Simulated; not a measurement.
# How long does r²SCAN take for Sn2SiH2ClF?

Sn2SiH2ClF has 7 atoms, and is taken here as neutral and with spin multiplicity 1. A run at the r²SCAN-D4/def2-SVP level (112 basis functions) finished in 1.3 s, on 2 threads of an Intel Xeon 6975P-C (Granite Rapids). Every run below took under ten seconds.

Neighbour distances: Sn–Cl 2.34 Å, Sn–Si 2.58 Å, Sn–F 2.34 to 2.41 Å, Si–H 1.52 Å. No bond of normal length joins Sn2SiHClF and H, which come within 2.32 Å. Single points, run with an electronic-structure code. Each one ran with 2 threads of an Intel Xeon 6975P-C (Granite Rapids).

| Method | Basis | Energy (hartree) | HOMO–LUMO gap (eV) | Wall time | Notes |
| --- | --- | --- | --- | --- | --- |
| r²SCAN-D4 | def2-SVP (112 functions) | −1279.09681 | 1.09 | 1.3 s | no search from other starts; core potential |
| HF | STO-3G (79 functions) | −12765.84860 | – | 1.2 s |  |

No cost ratio is given, since the runs differ in settings.

The r²SCAN-D4/def2-SVP run was launched with `dft run input.yaml --threads 2 --pin off --max-ram 4350MiB --events-out events.jsonl --progress --plain --runs-dir runs`.

Times are wall-clock times, each measured once on a shared host, where other jobs can slow it. The times of the program are those of a development build of December 2026. Unless noted, its times include a search for a lower state from other starts. Results belong to these settings; their convergence is not shown here.
